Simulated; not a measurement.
The cost of calculations on C2H4Si2

C2H4Si2 has 8 atoms, and is taken here as neutral and with spin multiplicity 1. A run at the CCSD(T)/def2-TZVPP level (202 basis functions) took 64 s, on 2 threads of an Arm Neoverse V1. Every run below took under five minutes.

Neighbour distances: Si–Si 2.26 Å, Si–C 1.74 to 1.96 Å, Si–H 1.48 to 1.49 Å, C–H 1.09 Å. Single points, computed with an electronic-structure code. Settings: def2-TZVPP (202 functions). Each one ran with 2 threads of an Arm Neoverse V1.

Method     Energy (hartree)  Correlation energy (hartree)  HOMO–LUMO gap (eV)  Wall time  Notes
PBE-D4     −657.07783        –                             –                   3.4 s
r²SCAN-D4  −657.36921        –                             –                   6.5 s
B3LYP-D4   −657.51638        –                             –                   3.5 s
PBE0-D4    −657.12836        –                             2.74                3.8 s
ωB97M-V    −657.38517        –                             –                   14 s
CCSD(T)    −656.39783        −0.63433                      –                   64 s       12 frozen orbitals

At the same numerical settings on the same kind of machine, r²SCAN-D4 took about 1.9 times as long as PBE-D4, ωB97M-V about 4.0 times and CCSD(T) about 19 times.

The CCSD(T) run was launched with:
    dft run in.yaml --threads 2 --pin off --events-out ev --progress --plain --max-ram 4352MiB

Times are wall-clock times, each measured once on a host shared with other jobs, which makes it rough. The program was a development build of December 2026, and later builds may differ in speed. Unless noted, its times include a search for a lower state from other starts. Results belong to these settings; their convergence is not shown here.
